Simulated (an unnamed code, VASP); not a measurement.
# LaPt3: results and run times by method

The system is a periodic cell of composition LaPt3. A run at the r²SCAN level (32 atoms, 3×3×3 k mesh) finished in 19 s in the unnamed code, on 8 threads of an Intel Xeon Platinum 8259CL (Cascade Lake).

Cell: 32 atoms, space group Pm-3m, edges of 8.430 Å, angles of 90°, 18.72 Å³ per atom. Single point with forces, stress and fields on a grid, computed with the unnamed code. Settings: plane waves to 500 eV with PAW; a 3×3×3 k mesh; no spin polarisation. r²SCAN took 19 s on 8 threads of an Intel Xeon Platinum 8259CL (Cascade Lake). Result: no gap, pressure −0.3 GPa.

Another cell: 32 atoms, space group Pm-3m, edges of 8.338 Å, angles of 90°, 18.11 Å³ per atom. Single point, run with VASP 6.6.1. Settings: plane waves to 500 eV with PAW (La, Pt); a 3×3×3 k mesh; no spin polarisation; PBEsol. Result: no gap, pressure −0.6 GPa.

The r²SCAN run was launched with `dft run input.yaml --threads 8 --pin off --max-ram 14336MiB --backend cpu --events-out ev --progress --plain --runs-dir out`.

Each time is the wall time of a single run on a host shared with other jobs, which makes it rough. The times of the unnamed code are those of a development build of December 2026. Results belong to these settings; their convergence is not shown here.
